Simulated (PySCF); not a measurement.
# C4H17FGe2OS3Si2 at 2 levels of theory: results, times and hardware

C4H17FGe2OS3Si2 (SMILES CO[SiH]([S][GeH2][CH3])[S][GeH2][S][Si](C)(C)F) has 30 atoms, and is taken here as neutral and with spin multiplicity 1. A run at the PBE0/def2-SVP level (323 basis functions) finished in 1.7 min in PySCF, on 1 thread of an Intel Xeon Platinum 8488C (Sapphire Rapids).

Neighbour distances include: Ge–S 2.22 Å, Ge–C 1.97 Å, Si–S 2.13 to 2.16 Å, Si–F 1.63 Å. NMR calculation, computed with PySCF 2.14.0 (with in-house routines). Settings: 6-31G* (272 functions); density fitting. B97-2 took 2.8 min on 1 thread of an Intel Xeon Platinum 8488C (Sapphire Rapids). Result: mean C shielding 179.3 ppm, mean H shielding 29.94 ppm, HOMO–LUMO gap 6.26 eV.

The geometry is the same as above. Single point, run with PySCF 2.14.0 (with in-house routines). Settings: def2-SVP (323 functions); density fitting. PBE0 took 1.7 min on 1 thread of an Intel Xeon Platinum 8488C (Sapphire Rapids). Result: energy −6262.69440 hartree, HOMO–LUMO gap 6.59 eV, dipole 2.31 D.

Times are wall-clock times, each measured once on a shared host, where other jobs can slow it. Results belong to these settings; their convergence is not shown here.
